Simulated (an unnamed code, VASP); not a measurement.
CoAlF5: PBEsol and r²SCAN

The system is a crystal of composition CoAlF5. A run at the r²SCAN level (7 atoms, 7×7×7 k mesh) finished in 8.8 min in VASP, with 1 MPI rank on an Intel Xeon 6975P-C (Granite Rapids).

Cell: 7 atoms, space group Immm, edges of 5.222 Å, angles of 140.1°, 105.6° and 87.9°, 12.09 Å³ per atom. Single point with forces, stress, populations and analysis of states, computed with the unnamed code. Settings: plane waves to 420 eV with PAW; a 12×12×12 k mesh; spin-polarised; PBEsol. Result: gap 0.34 eV, pressure −4.5 GPa, largest force 0.178 eV/Å, net moment 3.00 μB.

Another cell: 7 atoms, space group Immm, edges of 3.594, 5.209 and 5.209 Å, angles of 87.8°, 110.2° and 69.8°, 12.07 Å³ per atom. Single point with forces and stress, computed with VASP 6.6.1. Settings: plane waves to 660 eV with PAW (Al, Co, F); a 7×7×7 k mesh; no spin polarisation. r²SCAN took 8.8 min with 1 MPI rank on an Intel Xeon 6975P-C (Granite Rapids). Result: no gap, pressure −9.1 GPa, largest force 0.713 eV/Å.

The forces show that the atoms are well away from equilibrium. The time of r²SCAN includes a first step with PBE, which took 2.5 min.

Each step of the r²SCAN run was launched with:
    mpirun -np 1 vasp_std > vasp.out

Times are wall-clock times, each measured once on a shared host, where other jobs can slow it. The unnamed code was a development build of December 2026. Gaps are read on the k mesh, which can miss the band edges. The results hold for the settings shown, and need not be converged.
